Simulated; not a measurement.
# How long does PBE0 take for Al12P12?

Al12P12 has 24 atoms, and is taken here with a charge of −1 and with spin multiplicity 2. A run at the PBE0-D4/def2-SVP level (432 basis functions) needed 31 s, on one NVIDIA H100 GPU and 2 threads of an AMD EPYC 7R13 (Zen 3). Every run below took under a minute.

Neighbour distances: Al–P 2.31 to 2.43 Å, Al–Al 2.89 Å. Single points, run with an electronic-structure code. Settings: def2-SVP (432 functions); unrestricted; no search from other starts; density fitting. Each one ran with one NVIDIA H100 GPU and 2 threads of an AMD EPYC 7R13 (Zen 3).
- LDA (started from an earlier run): 11 s; energy −6976.72579 hartree
- PBE-D4 (started from an earlier run): 11 s; energy −7000.83994 hartree
- PBE0-D4: 31 s; energy −7001.44704 hartree

No ratio to PBE-D4 is drawn for PBE0-D4, since the runs differ in settings.

The PBE0-D4 run was launched with `dft run in.yaml --threads 2 --pin off --events-out ev --progress --plain --max-ram 22528MiB --backend cuda --devices 0, --max-vram 18GiB`.

Each time is the wall time of a single run on a host shared with other jobs, which makes it rough. Other jobs may have used the GPU too. The times of the program are those of a development build of December 2026. Results belong to these settings; their convergence is not shown here.
